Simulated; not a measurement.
# H3TeO at 6 levels of theory: results, times and hardware

H3TeO has 5 atoms, and is taken here with a charge of +1 and with spin multiplicity 1. A run at the CCSD(T)/def2-TZVPP level (123 basis functions) took 9.0 s, on 2 threads of an AMD EPYC 7B13 (Zen 3).

Neighbour distances: Te–O 1.90 Å, Te–H 1.67 Å, O–H 0.97 Å. Single points, computed with an electronic-structure code. Settings: def2-TZVPP (123 functions); core potential. Hardware for each run: 2 threads of an AMD EPYC 7B13 (Zen 3).
- PBE-D4: 0.80 s; energy −344.67909 hartree
- r²SCAN-D4: 1.5 s; energy −344.82967 hartree
- B3LYP-D4: 1.0 s; energy −344.85746 hartree
- PBE0-D4: 1.0 s; energy −344.69149 hartree, HOMO–LUMO gap 7.23 eV
- ωB97M-V: 2.8 s; energy −344.69908 hartree
- CCSD(T) (5 frozen orbitals): 9.0 s; energy −344.05522 hartree, correlation energy −0.72072 hartree

At the same numerical settings on the same kind of machine, ωB97M-V took about 1.8 times as long as r²SCAN-D4, and CCSD(T) about 6.0 times.

The CCSD(T) run was launched with `dft run in.yaml --threads 2 --pin off --events-out ev --progress --plain --max-ram 4352MiB`.

Times are wall-clock times, each measured once on a host shared with other jobs, which makes it rough. The program was a development build of December 2026, and later builds may differ in speed. Unless noted, its times include a search for a lower state from other starts. Results belong to these settings; their convergence is not shown here.
